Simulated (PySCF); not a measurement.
# The cost of calculations on C6H9N

C6H9N (SMILES CCn1cccc1) has 16 atoms, and is taken here as neutral and with spin multiplicity 1. A run at the PBE0/def2-SVP level (143 basis functions) needed 9.5 s in PySCF, on 1 thread of an Intel Xeon Platinum 8259CL (Cascade Lake).

Neighbour distances: C–N 1.36 to 1.44 Å, C–C 1.37 to 1.53 Å, C–H 1.07 to 1.09 Å. NMR calculation with field gradients, computed with PySCF 2.14.0 (with in-house routines). Settings: pcSseg-1 (164 functions); density fitting. mPW1PW91 took 27 s on 1 thread of an Intel Xeon Platinum 8259CL (Cascade Lake). Result: mean C shielding 95.4 ppm, mean H shielding 27.58 ppm, HOMO–LUMO gap 7.06 eV.

The geometry is the same as above. Single point, computed with PySCF 2.14.0 (with in-house routines). Settings: def2-SVP (143 functions); density fitting. PBE0 took 9.5 s on 1 thread of an Intel Xeon Platinum 8259CL (Cascade Lake). Result: energy −288.24624 hartree, HOMO–LUMO gap 7.15 eV, dipole 2.25 D.

Times are wall-clock times, each measured once on a shared host, where other jobs can slow it. Results belong to these settings; their convergence is not shown here.
